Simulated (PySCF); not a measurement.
# Timings for C6H9N3: LDA and PBE0

C6H9N3 (SMILES C=Cn1c(C)nnc1C) has 18 atoms, and is taken here as neutral and with spin multiplicity 1. An NMR calculation at the PBE0/pcseg-1 level (171 basis functions) needed 23 s in PySCF, on 1 thread of an Intel Xeon Platinum 8488C (Sapphire Rapids).

Neighbour distances: N–N 1.35 Å, C–N 1.30 to 1.39 Å, C–C 1.32 to 1.48 Å, C–H 1.07 to 1.09 Å. NMR calculations, run with PySCF 2.14.0 (with in-house routines). Settings: density fitting. Each run used 1 thread of an Intel Xeon Platinum 8488C (Sapphire Rapids).
- LDA (ANO-RCC-VDZP, 171 functions): 1.9 min; mean C shielding 96.1 ppm, mean H shielding 27.71 ppm, HOMO–LUMO gap 3.58 eV
- PBE0 (pcseg-1, 171 functions; also field gradients): 23 s; mean C shielding 100.8 ppm, mean H shielding 28.17 ppm, HOMO–LUMO gap 6.31 eV

No cost ratio is given, since the runs differ in settings.

Each time is the wall time of a single run on a shared host, where other jobs can slow it. Results belong to these settings; their convergence is not shown here.
